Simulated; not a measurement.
# How long does CCSD(T) take for C3H7Zn?

C3H7Zn has 11 atoms, and is taken here with a charge of +1 and with spin multiplicity 1. A run at the CCSD(T)/def2-SVP level (108 basis functions) needed 12 s, on 2 threads of an Intel Xeon at 2.7 GHz. Every run below took under a minute.

Neighbour distances: Zn–C 1.93 to 2.34 Å, C–C 1.37 Å, C–H 1.11 Å. Single points, computed with an electronic-structure code. Each one ran with 2 threads of an Intel Xeon at 2.7 GHz.
- PBE0 (def2-TZVPD, 225 functions; also forces): 7.5 s; energy −1897.28125 hartree, HOMO–LUMO gap 5.52 eV
- MP2 (def2-TZVPP, 255 functions; 8 frozen orbitals): 6.9 s; energy −1896.59947 hartree, correlation energy −1.33871 hartree
- CCSD(T) (def2-SVP, 108 functions; 8 frozen orbitals): 12 s; energy −1895.71730 hartree, correlation energy −0.83236 hartree

No ratio to PBE0/def2-TZVPD is drawn for MP2/def2-TZVPP or CCSD(T)/def2-SVP, since the runs differ in settings.

The CCSD(T)/def2-SVP run was launched with `dft run input.yaml --threads 2 --pin off --max-ram 4350MiB --events-out events.jsonl --progress --plain --runs-dir runs`.

Each time is the wall time of a single run on a shared host, where other jobs can slow it. The times of the program are those of a development build of December 2026. Unless noted, its times include a search for a lower state from other starts. Results belong to these settings; their convergence is not shown here.
